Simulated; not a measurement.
# What r²SCAN and CCSD(T) cost for C2H5BOS

C2H5BOS (SMILES BC1(S)CO1) has 10 atoms, and is taken here as neutral and with spin multiplicity 1. A run at the CCSD(T)/def2-SVP level (99 basis functions) finished in 8.4 s, on 2 threads of an Arm Neoverse V2. Every run below took under ten seconds.

Neighbour distances include: C–S 1.81 Å, C–O 1.41 to 1.43 Å, C–C 1.50 Å, B–C 1.55 Å. Single points, run with an electronic-structure code. Each one ran with 2 threads of an Arm Neoverse V2.

| Method | Basis | Energy (hartree) | Correlation energy (hartree) | Wall time | Notes |
| --- | --- | --- | --- | --- | --- |
| MP2 | def2-TZVPP (236 functions) | −576.56647 | −0.84023 | 6.0 s | 9 frozen orbitals |
| CCSD(T) | def2-SVP (99 functions) | −576.11967 | −0.74011 | 8.4 s | 9 frozen orbitals |

No ratio is drawn from the two times, since the runs differ in settings.

Another geometry was used too. Neighbour distances include: C–S 1.83 Å, C–O 1.39 to 1.40 Å, C–C 1.49 Å, B–C 1.55 Å. Single point, run with an electronic-structure code. Settings: def2-SVP (99 functions); no search from other starts. r²SCAN-D4 took 2.2 s on 2 threads of an Arm Neoverse V2. Result: energy −577.01228 hartree, HOMO–LUMO gap 3.16 eV.

The CCSD(T)/def2-SVP run was launched with `dft run input.yaml --threads 2 --pin off --max-ram 5220MiB --events-out events.jsonl --progress --plain --runs-dir runs`.

Each time is the wall time of a single run on a shared host, where other jobs can slow it. The program was a development build of December 2026, and later builds may differ in speed. Unless noted, its times include a search for a lower state from other starts. Results belong to these settings; their convergence is not shown here.
